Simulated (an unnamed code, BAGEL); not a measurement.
# The cost of calculations on CH3FGaN

CH3FGaN has 7 atoms, and is taken here with a charge of +1 and with spin multiplicity 2. A run at the PBE0/def2-TZVPD level (195 basis functions) needed 23 s in the unnamed code, on 2 threads of an AMD EPYC (Zen 3). Every run below took under a minute.

Neighbour distances include: Ga–F 1.78 Å, Ga–N 2.19 Å, C–N 1.15 Å, Ga–H 1.56 Å. Single point, computed with the unnamed code. Settings: def2-TZVPD (195 functions); unrestricted. PBE0 took 23 s on 2 threads of an AMD EPYC (Zen 3). Result: energy −2118.60651 hartree.

Another geometry was used too. Neighbour distances include: Ga–F 1.75 Å, Ga–N 2.15 Å, C–N 1.14 Å, Ga–H 1.53 Å. Single point, computed with BAGEL 1.2.2. Settings: 6-31G* (80 functions); restricted open-shell; density fitting with qzvpp-jkfit. HF took 6.9 s on 1 thread of an Arm Neoverse V2. Result: energy −2116.09022 hartree.

The PBE0/def2-TZVPD run was launched with `dft run input.yaml --threads 2 --pin off --max-ram 4350MiB --events-out events.jsonl --progress --plain --runs-dir runs`.

Times are wall-clock times, each measured once on a host shared with other jobs, which makes it rough. The times of the unnamed code are those of a development build of December 2026. Unless noted, its times include a search for a lower state from other starts. The results hold for the settings shown, and need not be converged.
